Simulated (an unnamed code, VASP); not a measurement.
# CdZn11S12: results and run times by method

The system is a supercell of composition CdZn11S12. A run at the r²SCAN level (24 atoms, 3×3×2 k mesh) finished in 82 s in the unnamed code, on 1 thread of an Intel Xeon 6975P-C (Granite Rapids).

Starting cell: 24 atoms, edges of 6.621, 6.621 and 12.520 Å, angles of 90°, 90° and 120°, 19.81 Å³ per atom. Relaxation of the atoms, computed with VASP 6.6.1. Settings: plane waves to 520 eV with PAW (Cd, S, Zn); a 3×3×2 k mesh; no spin polarisation; PBE. Result: gap 2.07 eV.

Cell: 24 atoms, edges of 6.621, 6.621 and 12.520 Å, angles of 90°, 90° and 120°, 19.81 Å³ per atom. Its atoms' positions may differ from those above. Single point with forces, stress, populations and field gradients, run with the unnamed code. Settings: plane waves to 500 eV with PAW; a 3×3×2 k mesh; no spin polarisation. r²SCAN took 82 s on 1 thread of an Intel Xeon 6975P-C (Granite Rapids). Result: gap 2.61 eV, pressure 0.8 GPa, largest force 0.041 eV/Å.

The r²SCAN run was launched with `dft run input.yaml --threads 1 --pin off --max-ram 3072MiB --backend cpu --events-out ev --progress --plain --runs-dir out`.

Each time is the wall time of a single run on a shared host, where other jobs can slow it. The unnamed code was a development build of December 2026, and later builds may differ in speed. Gaps lie between the cell's highest filled and lowest empty level on the k mesh. Results belong to these settings; their convergence is not shown here.
